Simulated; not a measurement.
# Timings for MgV4Mn2O12: PBE and r²SCAN

The system is a periodic cell of composition MgV4Mn2O12. A run at the r²SCAN level (19 atoms, 4×4×4 k mesh) finished in 14 min, on 2 threads of an Arm Neoverse V2.

Cell: 19 atoms, edges of 5.786, 7.122 and 7.126 Å, angles of 79.9°, 71.6° and 71.6°, 13.87 Å³ per atom. Single points with forces, stress, populations and field gradients, computed with an electronic-structure code. Settings: a 4×4×4 k mesh; spin-polarised. Each one ran with 2 threads of an Arm Neoverse V2.

| Method | Basis | Gap (eV) | Pressure (GPa) | Largest force (eV/Å) | Net moment (μB) | Wall time |
| --- | --- | --- | --- | --- | --- | --- |
| PBE | PAW, 420 eV | 0.06 | −5.6 | 0.822 | 2.00 | 4.9 min |
| r²SCAN | PAW, 500 eV | 0.49 | −8.9 | 1.002 | 12.00 | 14 min |

No ratio is drawn from the two times, since the runs differ in settings. The forces show that the atoms are well away from equilibrium.

The r²SCAN run was launched with `dft run input.yaml --threads 2 --pin off --max-ram 5120MiB --backend cpu --events-out ev --progress --plain --runs-dir out`.

Times are wall-clock times, each measured once on a host shared with other jobs, which makes it rough. The times of the program are those of a development build of December 2026. With spin, its times can include a search for a lower state. Gaps are read on the k mesh, which can miss the band edges. Some runs may not have reached the lowest state. The results hold for the settings shown, and need not be converged.
